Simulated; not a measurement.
# Hf3GeO8 at 4 levels of theory: results, times and hardware

The system is a periodic cell of composition Hf3GeO8. A run at the HSE06 level (12 atoms, 4×4×4 k mesh) took 2.2 min, on 8 threads of an Intel Xeon Platinum 8259CL (Cascade Lake). Every run below took under five minutes.

Cell: 12 atoms, space group P1, edges of 5.039, 5.006 and 5.303 Å, angles of 91.3°, 97.4° and 92.7°, 11.04 Å³ per atom. Single points with forces and stress, computed with an electronic-structure code. Settings: no spin polarisation.

| Method | Basis | k mesh | Gap (eV) | Pressure (GPa) | Largest force (eV/Å) | Wall time | Hardware |
| --- | --- | --- | --- | --- | --- | --- | --- |
| PBEsol | PAW (an earlier set), 420 eV | 4×4×4 | 4.04 | 0.0 | 0.001 | 20 s | 3 threads, Intel Xeon at 2.3 GHz |
| r²SCAN | PAW (an earlier set), 500 eV | 6×6×4 | 4.68 | 0.9 | 0.322 | 32 s | 8 threads, Intel Xeon Platinum 8259CL (Cascade Lake) |
| HSE06 | PAW (an earlier set), 420 eV | 4×4×4 | 5.81 | 0.7 | 0.389 | 2.2 min | 8 threads, Intel Xeon Platinum 8259CL (Cascade Lake) |

No ratio to PBEsol is drawn for r²SCAN or HSE06, since the runs differ in hardware and settings. From PBEsol to HSE06 the gap goes from 4.04 to 5.81 eV.

Starting cell: 12 atoms, space group P1, edges of 5.094, 5.151 and 5.276 Å, angles of 90°, 99.6° and 90°, 11.38 Å³ per atom. Relaxations of cell and atoms, computed with an electronic-structure code. Settings: a 4×4×4 k mesh; no spin polarisation.

| Method | Basis | Relaxed volume (Å³/atom) | Gap (eV) | Wall time | Hardware |
| --- | --- | --- | --- | --- | --- |
| PBE | PAW (an earlier set), 420 eV | 11.45 | 4.01 | 87 s | 8 threads, Intel Xeon Platinum 8488C (Sapphire Rapids) |
| r²SCAN | PAW, 500 eV | 11.10 | 4.82 | 55 s | 8 threads, Intel Xeon 6975P-C (Granite Rapids) |

No cost ratio is given, since the runs differ in hardware and settings.

The HSE06 run was launched with `dft run input.yaml --threads 8 --pin off --max-ram 22528MiB --backend cpu --events-out ev --progress --plain --runs-dir out`.

Times are wall-clock times, each measured once on a shared host, where other jobs can slow it. The program was a development build of December 2026, and later builds may differ in speed. Gaps are read on the k mesh, which can miss the band edges. The results hold for the settings shown, and need not be converged.
